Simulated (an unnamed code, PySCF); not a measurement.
# Timings for C2H4: CCSD(T) and more

C2H4 has 6 atoms, and is taken here with a charge of +1 and with spin multiplicity 2. A run at the CCSD(T)/ma-def2-TZVP level (94 basis functions) needed 65 s in PySCF, on 1 thread of an Intel Xeon Platinum 8259CL (Cascade Lake).

Neighbour distances: C–C 1.46 Å, C–H 1.09 to 1.11 Å. Single points, run with PySCF 2.14.0 (with in-house routines). Settings: ma-def2-TZVP (94 functions); unrestricted. Each one ran with 1 thread of an Intel Xeon Platinum 8259CL (Cascade Lake).
- HF (density fitting): 0.71 s; energy −77.68298 hartree
- PBE0-D3(BJ) (density fitting): 2.5 s; energy −78.08030 hartree
- MP2 (2 frozen orbitals): 2.3 s; energy −77.94601 hartree, correlation energy −0.26303 hartree
- CCSD(T) (2 frozen orbitals): 65 s; energy −77.99005 hartree, correlation energy −0.30707 hartree

No ratio to HF is drawn for PBE0-D3(BJ), MP2 or CCSD(T), because of different settings or a very short run. MP2 gives 86 % of the correlation energy of CCSD(T).

Another geometry was used too. Neighbour distances: C–C 1.35 Å, C–H 1.08 to 1.12 Å. Single point, computed with the unnamed code. Settings: def2-SVP (48 functions); unrestricted; no search from other starts; r²SCAN-D4. Result: energy −78.04789 hartree.

The r²SCAN-D4/def2-SVP run was launched with `dft run input.yaml --threads 1 --pin off --max-ram 2610MiB --events-out events.jsonl --progress --plain --runs-dir runs`.

Each time is the wall time of a single run on a host shared with other jobs, which makes it rough. The unnamed code was a development build of December 2026. The results hold for the settings shown, and need not be converged.
